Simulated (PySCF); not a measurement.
# Timings for C6H11FSi: B97-D, PBE0 and more

C6H11FSi (SMILES FC1CC[SiH]1C1CC1) has 19 atoms, and is taken here as neutral and with spin multiplicity 1. A TDDFT calculation at the PBE0/def2-SVPD level (255 basis functions) finished in 49 s in PySCF, on 1 thread of an Arm Neoverse V2. Every run below took under a minute.

Neighbour distances include: Si–C 1.88 to 1.93 Å, C–F 1.39 Å, C–C 1.49 to 1.54 Å, Si–H 1.46 Å. TDDFT calculations with polarisability, computed with PySCF 2.14.0 (with in-house routines). Settings: density fitting.
- B97-D (3-21G, 98 functions; 6 singlets; continuum solvent, dimethylsulfoxide): 12 s on 1 thread of an Arm Neoverse V2; lowest singlet excitation 6.36 eV, HOMO–LUMO gap 6.10 eV
- KT2 (6-311G**, 218 functions; 3 singlets; Tamm–Dancoff): 47 s on 1 thread of an Arm Neoverse V1; lowest singlet excitation 5.81 eV, HOMO–LUMO gap 5.56 eV
- PBE0 (def2-SVPD, 255 functions; 6 singlets and 2 triplets): 49 s on 1 thread of an Arm Neoverse V2; lowest singlet excitation 6.52 eV, HOMO–LUMO gap 7.73 eV

No ratio to B97-D/3-21G is drawn for PBE0/def2-SVPD, since the runs differ in settings.

Each time is the wall time of a single run on a shared host, where other jobs can slow it. The results hold for the settings shown, and need not be converged.
